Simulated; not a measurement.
# Timings for C5H8AlN: r²SCAN, CCSD(T) and more

C5H8AlN (SMILES [CH3][AlH][n]1cccc1) has 15 atoms, and is taken here as neutral and with spin multiplicity 1. A run at the CCSD(T)/def2-SVP level (142 basis functions) took 25 s, on 4 threads of an Arm Neoverse V1. Every run below took under a minute.

Neighbour distances include: Al–N 1.83 Å, Al–C 1.95 Å, C–N 1.39 Å, C–C 1.38 to 1.43 Å. Single points, computed with an electronic-structure code. Each run used 4 threads of an Arm Neoverse V1.

| Method | Basis | Energy (hartree) | Correlation energy (hartree) | HOMO–LUMO gap (eV) | Dipole (D) | Wall time | Notes |
| --- | --- | --- | --- | --- | --- | --- | --- |
| PBE0 | def2-SVPD (208 functions) | −491.89373 | – | 4.97 | 1.96 | 6.0 s | also forces |
| MP2 | def2-TZVPP (340 functions) | −491.58244 | −1.09852 | – | – | 10 s | 11 frozen orbitals |
| CCSD(T) | def2-SVP (142 functions) | −491.11487 | −0.98858 | – | – | 25 s | 11 frozen orbitals |

No ratio to PBE0/def2-SVPD is drawn for MP2/def2-TZVPP or CCSD(T)/def2-SVP, since the runs differ in settings.

Another geometry was used too. Neighbour distances include: Al–N 1.83 Å, Al–C 1.98 Å, C–N 1.37 to 1.38 Å, C–C 1.36 to 1.41 Å. Single point, run with an electronic-structure code. Settings: def2-SVP (142 functions); no search from other starts. r²SCAN-D4 took 2.1 s on 4 threads of an Arm Neoverse V1. Result: energy −492.11339 hartree.

The CCSD(T)/def2-SVP run was launched with `dft run input.yaml --threads 4 --pin off --max-ram 7830MiB --events-out events.jsonl --progress --plain --runs-dir runs`.

Times are wall-clock times, each measured once on a host shared with other jobs, which makes it rough. The times of the program are those of a development build of December 2026. Unless noted, its times include a search for a lower state from other starts. Results belong to these settings; their convergence is not shown here.
